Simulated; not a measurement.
# Timings for GePH3: PBE, CCSD(T) and more

GePH3 has 5 atoms, and is taken here as neutral and with spin multiplicity 1. A run at the CCSD(T)/cc-pVDZ level (60 basis functions) needed 5.5 s, on 1 thread of an Intel Xeon at 2.5 GHz. Every run below took under five minutes.

Neighbour distances: Ge–P 2.31 Å, Ge–H 1.54 Å. Single points, run with an electronic-structure code.

| Method | Basis | Energy (hartree) | Correlation energy (hartree) | Dipole (D) | Wall time | Hardware | Notes |
| --- | --- | --- | --- | --- | --- | --- | --- |
| PBE | cc-pVTZ (119 functions) | −2419.65045 | – | – | 36 s | 1 thread, AMD EPYC 7R13 (Zen 3) | unrestricted |
| revPBE | cc-pVTZ (119 functions) | −2419.90845 | – | – | 32 s | 1 thread, AMD EPYC 7R13 (Zen 3) | unrestricted |
| r²SCAN | cc-pVTZ (119 functions) | −2420.09922 | – | 0.67 | 2.2 min | 1 thread, AMD EPYC 7R13 (Zen 3) | unrestricted; also forces |
| HF | cc-pVTZ (119 functions) | −2417.86169 | – | – | 21 s | 1 thread, AMD EPYC 7R13 (Zen 3) | unrestricted |
| B3LYP | cc-pVTZ (119 functions) | −2420.20363 | – | – | 36 s | 1 thread, AMD EPYC 7R13 (Zen 3) | unrestricted |
| HSE06 | cc-pVDZ (60 functions) | −2419.65002 | – | – | 46 s | 1 thread, Intel Xeon at 2.5 GHz | unrestricted |
| PBE0 | cc-pVTZ (119 functions) | −2419.73999 | – | 0.64 | 69 s | 1 thread, AMD EPYC 7R13 (Zen 3) | unrestricted; also forces |
| B2PLYP | cc-pVTZ (119 functions) | −2419.59080 | – | – | 2.6 min | 1 thread, AMD EPYC 7R13 (Zen 3) | 19 frozen orbitals; unrestricted |
| MP2 | 6-31G* (60 functions) | −2417.63966 | −0.14578 | – | 31 s | 1 thread, Intel Xeon at 2.5 GHz | 19 frozen orbitals; unrestricted |
| RPA@PBE | cc-pVTZ (119 functions) | −2418.28760 | −0.46652 | – | 1.9 min | 1 thread, AMD EPYC 7R13 (Zen 3) | 19 frozen orbitals; unrestricted |
| CCSD(T) | cc-pVDZ (60 functions) | −2417.96644 | −0.24573 | – | 5.5 s | 1 thread, Intel Xeon at 2.5 GHz | 19 frozen orbitals; unrestricted; no search from other starts |
| BCCD(T) | cc-pVTZ (119 functions) | −2418.10760 | −0.30131 | – | 24 s | 1 × NVIDIA H100 + 2 threads, AMD EPYC 7R13 (Zen 3) | 19 frozen orbitals |

No ratio to PBE/cc-pVTZ is drawn for the higher levels, because of different hardware or settings or searches for a lower state. ⟨S²⟩ of the unrestricted determinant reaches 1.03, against 0.00 for a pure spin state. A busy host probably lengthened the run of BCCD(T)/cc-pVTZ.

The CCSD(T)/cc-pVDZ run was launched with `dft run in.yaml --threads 1 --pin off --events-out ev --progress --plain --max-ram 2393MiB`.

Times are wall-clock times, each measured once on a host shared with other jobs, which makes it rough. Other jobs may have used the GPU too. The times of the program are those of a development build of December 2026. Unless noted, its times include a search for a lower state from other starts. The results hold for the settings shown, and need not be converged.
